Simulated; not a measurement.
# How long does r²SCAN take for C3HSe?

C3HSe (SMILES [CH]1[C]2[Se][C]12) has 5 atoms, and is taken here as neutral and with spin multiplicity 2. A run at the r²SCAN-D4/def2-SVP level (79 basis functions) finished in 4.8 s, on 1 thread of an Arm Neoverse V1. Every run below took under ten seconds.

Neighbour distances: C–Se 1.89 to 1.91 Å, C–C 1.37 to 1.75 Å, C–H 1.07 Å. Single points, run with an electronic-structure code. Settings: unrestricted. Hardware for each run: 1 thread of an Arm Neoverse V1.
- r²SCAN-D4 (def2-SVP, 79 functions; no search from other starts): 4.8 s; energy −2515.80525 hartree
- HF (STO-3G, 34 functions): 1.5 s; energy −2486.08668 hartree

No ratio is drawn from the two times, since the runs differ in settings. ⟨S²⟩ of the unrestricted determinant reaches 1.44, against 0.75 for a pure spin state.

The r²SCAN-D4/def2-SVP run was launched with `dft run input.yaml --threads 1 --pin off --max-ram 2610MiB --events-out events.jsonl --progress --plain --runs-dir runs`.

Times are wall-clock times, each measured once on a host shared with other jobs, which makes it rough. The program was a development build of December 2026, and later builds may differ in speed. Unless noted, its times include a search for a lower state from other starts. Results belong to these settings; their convergence is not shown here.
